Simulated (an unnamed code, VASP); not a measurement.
# What HSE06 cost for GeSi3

The system is a periodic cell of composition GeSi3. A run at the HSE06+SOC level (128 atoms, 1×1×1 k mesh) needed 15 min in the unnamed code, on one NVIDIA GB200 GPU and 8 threads of an Arm Neoverse V2.

Cell: 128 atoms, space group P1, edges of 15.516 Å, angles of 60°, 20.64 Å³ per atom. Single point with forces, populations and analysis of states, computed with the unnamed code. Settings: plane waves to 420 eV with PAW; a 1×1×1 k mesh; noncollinear spin. HSE06+SOC took 15 min on one NVIDIA GB200 GPU and 8 threads of an Arm Neoverse V2. Result: gap 1.18 eV, largest force 0.107 eV/Å.

The cell is the same as above. Single point with forces and stress, run with VASP 6.6.1. Settings: plane waves to 550 eV with PAW (Ge_d, Si); a 1×1×1 shifted k mesh; no spin polarisation; symmetry off; PBEsol with 4 MPI ranks on an Intel Xeon Platinum 8488C (Sapphire Rapids). Result: gap 0.92 eV, pressure 0.0 GPa, largest force 0.036 eV/Å.

A busy host probably lengthened the run of PBEsol.

The HSE06+SOC run was launched with `dft run in.yaml --threads 8 --pin off --max-ram 118750MiB --runs-dir r --events-out ev --progress --plain --backend cuda --devices 0, --max-vram 170GiB`.

Each time is the wall time of a single run on a shared host, where other jobs can slow it. Other jobs may have used the GPU too. The unnamed code was a development build of December 2026, and later builds may differ in speed. With spin, its times can include a search for a lower state. Gaps are read on the k mesh, which can miss the band edges. The results hold for the settings shown, and need not be converged.
